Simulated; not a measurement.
# What PBE and CCSD(T) cost for B2H5O

B2H5O has 8 atoms, and is taken here with a charge of +1 and with spin multiplicity 1. A run at the CCSD(T)/def2-TZVPP level (163 basis functions) finished in 20 s, on 2 threads of an Arm Neoverse V1.

Neighbour distances: B–O 1.36 to 1.58 Å, B–B 1.96 Å, O–H 0.97 Å, B–H 1.18 to 1.27 Å. Single points, run with an electronic-structure code. Settings: def2-TZVPP (163 functions). Hardware for each run: 2 threads of an Arm Neoverse V1.
- PBE-D4: 1.5 s; energy −127.50299 hartree
- r²SCAN-D4: 2.9 s; energy −127.60242 hartree
- B3LYP-D4: 2.0 s; energy −127.69825 hartree
- PBE0-D4: 1.8 s; energy −127.52243 hartree, HOMO–LUMO gap 7.97 eV
- ωB97M-V: 6.0 s; energy −127.61755 hartree
- CCSD(T) (3 frozen orbitals): 20 s; energy −127.40894 hartree, correlation energy −0.48596 hartree

On like hardware and at like settings, r²SCAN-D4 took about 2.0 times as long as PBE-D4, ωB97M-V about 4.1 times and CCSD(T) about 14 times.

The CCSD(T) run was launched with `dft run in.yaml --threads 2 --pin off --events-out ev --progress --plain --max-ram 4352MiB`.

Each time is the wall time of a single run on a shared host, where other jobs can slow it. The program was a development build of December 2026, and later builds may differ in speed. Unless noted, its times include a search for a lower state from other starts. The results hold for the settings shown, and need not be converged.
